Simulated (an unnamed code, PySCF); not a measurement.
# How long does PBE0 take for C6H15N?

C6H15N (SMILES CCCCN(C)C) has 22 atoms, and is taken here as neutral and with spin multiplicity 1. An NMR calculation at the PBE0/pcSseg-1 level (194 basis functions) needed 77 s in PySCF, on 1 thread of an Intel Xeon at 2.5 GHz.

Neighbour distances: C–N 1.45 Å, C–C 1.52 to 1.53 Å, C–H 1.09 to 1.11 Å. Single points, run with the unnamed code. Each run used 2 threads of an Intel Xeon 6975P-C (Granite Rapids).

| Method | Basis | Energy (hartree) | Notes |
| --- | --- | --- | --- |
| r²SCAN-D4 | def2-SVP (173 functions) | −292.00988 | no search from other starts |
| HF | STO-3G (50 functions) | −286.92572 |  |

Neighbour distances: C–N 1.45 Å, C–C 1.52 to 1.53 Å, C–H 1.09 to 1.11 Å. NMR calculation, run with PySCF 2.14.0 (with in-house routines). Settings: pcSseg-1 (194 functions); density fitting. PBE0 took 77 s on 1 thread of an Intel Xeon at 2.5 GHz. Result: mean C shielding 147.1 ppm, mean H shielding 29.99 ppm, HOMO–LUMO gap 7.58 eV.

The r²SCAN-D4/def2-SVP run was launched with `dft run input.yaml --threads 2 --pin off --max-ram 5220MiB --events-out events.jsonl --progress --plain --runs-dir runs`.

Times are wall-clock times, each measured once on a shared host, where other jobs can slow it. The unnamed code was a development build of December 2026. Results belong to these settings; their convergence is not shown here.
